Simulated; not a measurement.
Zn8Ga15CO32 at 2 levels of theory: results, times and hardware

The system is a supercell of composition Zn8Ga15CO32 with a charge of +1 per cell. A run at the HSE06 level (56 atoms, 1×1×1 shifted k mesh) took 11 s, on one NVIDIA GB200 GPU and 8 threads of an Arm Neoverse V2.

Cell: 56 atoms, edges of 8.340 Å, angles of 90°, 10.36 Å³ per atom. Single point with forces, populations and analysis of states, run with an electronic-structure code. Settings: plane waves to 420 eV with PAW; a 1×1×1 shifted k mesh; no spin polarisation; symmetry off. HSE06 took 11 s on one NVIDIA GB200 GPU and 8 threads of an Arm Neoverse V2. Result: gap 5.01 eV, largest force 0.803 eV/Å.

The forces show that the atoms are well away from equilibrium.

Starting cell: 56 atoms, edges of 8.340 Å, angles of 90°, 10.36 Å³ per atom. Its atoms' positions may differ from those above. Relaxation of the atoms, run with an electronic-structure code. Further output: populations. Settings: plane waves to 420 eV with PAW; a 1×1×1 shifted k mesh; no spin polarisation; symmetry off. PBEsol took 10 s on one NVIDIA GB200 GPU and 8 threads of an Arm Neoverse V2. Result: gap 3.15 eV.

The HSE06 run was launched with:
    dft run in.yaml --threads 8 --pin off --max-ram 118750MiB --runs-dir r --events-out ev --progress --plain --backend cuda --devices 0, --max-vram 170GiB

Each time is the wall time of a single run on a host shared with other jobs, which makes it rough. Other jobs may have used the GPU too. The program was a development build of December 2026, and later builds may differ in speed. Gaps lie between the cell's highest filled and lowest empty level on the k mesh. The 1×1×1 mesh is coarse, and a denser one would cost more. The results hold for the settings shown, and need not be converged.
